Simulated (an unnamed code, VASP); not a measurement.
# The cost of calculations on Cs2PdBr6

The system is a crystal of composition Cs2PdBr6. A relaxation of cell and atoms at the r²SCAN+rVV10 level (9 atoms, 6×6×6 k mesh) took 5.7 min in the unnamed code, on 4 threads of an Arm Neoverse V1.

Starting cell: 9 atoms, space group I-42m, edges of 9.839 Å, angles of 138.5°, 138.5° and 60.1°, 45.91 Å³ per atom. Relaxation of cell and atoms, run with the unnamed code. Settings: plane waves to 500 eV with PAW; a 6×6×6 k mesh; no spin polarisation. r²SCAN+rVV10 took 5.7 min on 4 threads of an Arm Neoverse V1. Result: relaxed volume 46.45 Å³/atom, gap 0.22 eV.

The cell is the same as at the start above. Single point with forces and stress, run with VASP 6.6.1. Settings: plane waves to 500 eV with PAW (Br, Cs_sv, Pd); a 6×6×6 k mesh; no spin polarisation; PBEsol. Result: gap 0.13 eV, pressure 0.0 GPa, largest force 0.009 eV/Å.

The r²SCAN+rVV10 run was launched with `dft run input.yaml --threads 4 --pin off --max-ram 4608MiB --backend cpu --events-out ev --progress --plain --runs-dir out`.

Times are wall-clock times, each measured once on a shared host, where other jobs can slow it. The unnamed code was a development build of December 2026, and later builds may differ in speed. Gaps are read on the k mesh, which can miss the band edges. Results belong to these settings; their convergence is not shown here.
